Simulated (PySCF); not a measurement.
# C10H15N at 2 levels of theory: results, times and hardware

C10H15N (SMILES Cc1cccc(C)c1N(C)C) has 26 atoms, and is taken here as neutral and with spin multiplicity 1. An NMR calculation at the PBE0/pcSseg-1 level (262 basis functions) finished in 35 s in PySCF, on 2 threads of an AMD EPYC 7B13 (Zen 3). Every run below took under a minute.

Neighbour distances: C–N 1.42 to 1.44 Å, C–C 1.39 to 1.50 Å, C–H 1.09 to 1.11 Å. NMR calculations, computed with PySCF 2.14.0 (with in-house routines). Settings: pcSseg-1 (262 functions); density fitting. Each run used 2 threads of an AMD EPYC 7B13 (Zen 3).
- PBE: 51 s; mean C shielding 84.8 ppm, mean H shielding 27.80 ppm, HOMO–LUMO gap 3.65 eV
- PBE0 (also field gradients): 35 s; mean C shielding 88.1 ppm, mean H shielding 27.87 ppm, HOMO–LUMO gap 5.78 eV

No cost ratio is given, since the runs differ in settings.

Each time is the wall time of a single run on a host shared with other jobs, which makes it rough. Results belong to these settings; their convergence is not shown here.
